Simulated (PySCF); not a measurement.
# Timings for C4H7F2N: M06-L, PBE0 and more

C4H7F2N (SMILES CN(C)[CH]C(F)=[F+]) has 14 atoms, and is taken here with a charge of +1 and with spin multiplicity 2. A run at the PBE0-D3(BJ)/6-311++G(2d,2p) level (259 basis functions) finished in 31 s in PySCF, on 1 thread of an Arm Neoverse V1. Every run below took under a minute.

Neighbour distances: C–F 1.28 Å, C–N 1.33 to 1.46 Å, C–C 1.38 Å, C–H 1.09 to 1.10 Å. Single points, computed with PySCF 2.14.0 (with in-house routines). Settings: unrestricted; density fitting. Each run used 1 thread of an Arm Neoverse V1.

| Method | Basis | Energy (hartree) | Wall time |
| --- | --- | --- | --- |
| M06-L | 6-31G (77 functions) | −410.59666 | 16 s |
| PBE0-D3(BJ) | 6-311++G(2d,2p) (259 functions) | −410.46043 | 31 s |
| ωB97X-D3(BJ) | def2-TZVP (259 functions) | −411.03627 | 40 s |

No ratio to M06-L/6-31G is drawn for PBE0-D3(BJ)/6-311++G(2d,2p) or ωB97X-D3(BJ)/def2-TZVP, since the runs differ in settings.

Each time is the wall time of a single run on a host shared with other jobs, which makes it rough. Results belong to these settings; their convergence is not shown here.
